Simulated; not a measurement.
# How long does CCSD(T) take for C4H6BF?

C4H6BF (SMILES CB1C=C1CF) has 12 atoms, and is taken here as neutral and with spin multiplicity 1. A run at the CCSD(T)/def2-TZVPP level (270 basis functions) took 3.2 min, on 4 threads of an Arm Neoverse V2.

Neighbour distances: C–F 1.38 Å, C–C 1.35 to 1.46 Å, B–C 1.47 to 1.55 Å, C–H 1.08 to 1.10 Å. Single points, computed with an electronic-structure code. Each run used 4 threads of an Arm Neoverse V2.

| Method | Basis | Energy (hartree) | Correlation energy (hartree) | HOMO–LUMO gap (eV) | Dipole (D) | Wall time | Notes |
| --- | --- | --- | --- | --- | --- | --- | --- |
| PBE-D4 | def2-TZVPP (270 functions) | −280.44898 | – | 5.06 | 1.74 | 2.3 s | also forces |
| r²SCAN-D4 | def2-TZVPP (270 functions) | −280.63731 | – | 5.60 | 1.79 | 4.2 s | also forces |
| B3LYP-D4 | def2-TZVPP (270 functions) | −280.81424 | – | 7.03 | 1.87 | 3.9 s | also forces |
| PBE0-D4 | def2-TZVPP (270 functions) | −280.47526 | – | 7.47 | – | 2.5 s |  |
| ωB97X-V | def2-TZVPP (270 functions) | −280.70759 | – | 12.14 | – | 7.0 s |  |
| B2PLYP | def2-TZVPP (270 functions) | −280.56607 | – | – | – | 4.5 s | 6 frozen orbitals |
| MP2 | def2-QZVPP (522 functions) | −280.22290 | −1.05539 | – | – | 23 s | 6 frozen orbitals |
| CCSD(T) | def2-TZVPP (270 functions) | −280.21931 | −1.06396 | – | – | 3.2 min | 6 frozen orbitals |

On like hardware and at like settings, r²SCAN-D4/def2-TZVPP took about 1.8 times as long as PBE-D4/def2-TZVPP, and B3LYP-D4/def2-TZVPP about 1.7 times. No ratio to PBE-D4/def2-TZVPP is drawn for the other higher levels, since the runs differ in settings.

The CCSD(T)/def2-TZVPP run was launched with `dft run in.yaml --threads 4 --pin off --events-out ev --progress --plain --max-ram 10444MiB`.

Each time is the wall time of a single run on a host shared with other jobs, which makes it rough. The program was a development build of December 2026, and later builds may differ in speed. Unless noted, its times include a search for a lower state from other starts. The results hold for the settings shown, and need not be converged.
